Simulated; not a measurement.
# C2H6F2N2W at 3 levels of theory: results, times and hardware

C2H6F2N2W has 13 atoms, and is taken here as neutral and with spin multiplicity 3, which need not be its ground state. A run at the PBE0-D4/def2-TZVP level (262 basis functions) finished in 17 s, on 4 threads of an Arm Neoverse V1.

Neighbour distances: W–F 1.89 Å, W–N 1.74 Å, C–N 1.42 Å, C–H 1.10 Å. Single points, computed with an electronic-structure code. Settings: def2-TZVP (262 functions); unrestricted; no search from other starts; core potential. Each run used 4 threads of an Arm Neoverse V1.

| Method | Energy (hartree) | Wall time | Notes |
| --- | --- | --- | --- |
| PBE-D4 | −455.93971 | 8.5 s | started from an earlier run |
| r²SCAN-D4 | −456.15634 | 16 s | started from an earlier run |
| PBE0-D4 | −455.87779 | 17 s |  |

No ratio to PBE-D4 is drawn for r²SCAN-D4 or PBE0-D4, because of different settings or a start from an earlier run.

The PBE0-D4 run was launched with `dft run in.yaml --threads 4 --pin off --events-out ev --progress --plain --max-ram 4787MiB`.

Times are wall-clock times, each measured once on a host shared with other jobs, which makes it rough. The program was a development build of December 2026, and later builds may differ in speed. The results hold for the settings shown, and need not be converged.
